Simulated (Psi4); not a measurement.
# C4H2N2: results and run times by method

C4H2N2 (SMILES N#CC=CC#N) has 8 atoms, and is taken here as neutral and with spin multiplicity 3, which need not be its ground state. A run at the CCSD/6-31G* level (88 basis functions) took 2.2 min in Psi4, on 1 thread of an Intel Xeon Platinum 8259CL (Cascade Lake).

Neighbour distances: C–N 1.15 Å, C–C 1.34 to 1.42 Å, C–H 1.08 Å. Single points, computed with Psi4 1.11. Settings: 6-31G* (88 functions); unrestricted.

| Method | Energy (hartree) | Correlation energy (hartree) | Wall time | Hardware | Notes |
| --- | --- | --- | --- | --- | --- |
| PBE | −262.62690 | – | 17 s | 1 thread, AMD EPYC 9R45 (Zen 5) |  |
| r²SCAN | −262.79826 | – | 50 s | 1 thread, AMD EPYC 9R45 (Zen 5) | also forces |
| HF | −261.40849 | – | 6.0 s | 1 thread, Intel Xeon Platinum 8259CL (Cascade Lake) |  |
| HSE06 | −262.65890 | – | 1.8 min | 1 thread, Intel Xeon Platinum 8259CL (Cascade Lake) | also forces |
| PBE0 | −262.63456 | – | 21 s | 1 thread, AMD EPYC 9R45 (Zen 5) | also forces |
| ωB97M-V | −262.85349 | – | 4.8 min | 1 thread, Intel Xeon Platinum 8259CL (Cascade Lake) |  |
| DSD-PBEP86 | −262.38695 | – | 17 s | 1 thread, AMD EPYC 9R45 (Zen 5) | 6 frozen orbitals; density fitting for correlation |
| MP2 | −262.12405 | −0.71557 | 11 s | 1 thread, Intel Xeon Platinum 8259CL (Cascade Lake) | 6 frozen orbitals |
| MP3 | −262.15344 | −0.74495 | 9.0 s | 1 thread, AMD EPYC 9R45 (Zen 5) | 6 frozen orbitals |
| CCSD | −262.18403 | −0.77554 | 2.2 min | 1 thread, Intel Xeon Platinum 8259CL (Cascade Lake) | 6 frozen orbitals |

With matching settings and hardware, CCSD took about 12 times as long as MP2. No ratio to MP2 is drawn for MP3, since the runs differ in hardware. ⟨S²⟩ of the unrestricted determinant reaches 2.31, against 2.00 for a pure spin state. MP2 gives 92 % of the correlation energy of CCSD. The T1 diagnostic reaches 0.050, so coupled cluster is less dependable here than usual.

The CCSD run was launched with `python c4h2n2.py`.

Times are wall-clock times, each measured once on a host shared with other jobs, which makes it rough. Results belong to these settings; their convergence is not shown here.
